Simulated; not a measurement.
NaTlSe2 at 2 levels of theory: results, times and hardware

The system is a crystal of composition NaTlSe2. A relaxation of cell and atoms at the r²SCAN+rVV10 level (8 atoms, 6×6×6 k mesh) took 92 s, on 4 threads of an Arm Neoverse V1. Every run below took under ten minutes.

Starting cell: 8 atoms, space group I4_1/amd, edges of 7.110 Å, angles of 130.7°, 130.7° and 72.3°, 25.27 Å³ per atom. Relaxation of cell and atoms, computed with an electronic-structure code. Further output: fields on a grid. Settings: plane waves to 500 eV with PAW; a 6×6×6 k mesh; no spin polarisation. r²SCAN+rVV10 took 92 s on 4 threads of an Arm Neoverse V1. Result: relaxed volume 25.26 Å³/atom, gap 0.69 eV.

Starting cell: 8 atoms, space group P1, edges of 7.162, 7.231 and 7.217 Å, angles of 131.6°, 130.7° and 71.7°, 25.93 Å³ per atom. Relaxation of cell and atoms, computed with an electronic-structure code. Further output: fields on a grid. Settings: plane waves to 420 eV with PAW; a 4×4×4 k mesh; no spin polarisation. PBEsol took 6.8 min on 4 threads of an Arm Neoverse V1. Result: relaxed volume 25.28 Å³/atom, gap 0.77 eV.

The r²SCAN+rVV10 run was launched with:
    dft run input.yaml --threads 4 --pin off --max-ram 4608MiB --backend cpu --events-out ev --progress --plain --runs-dir out

Each time is the wall time of a single run on a shared host, where other jobs can slow it. The times of the program are those of a development build of December 2026. Gaps are read on the k mesh, which can miss the band edges. The results hold for the settings shown, and need not be converged.
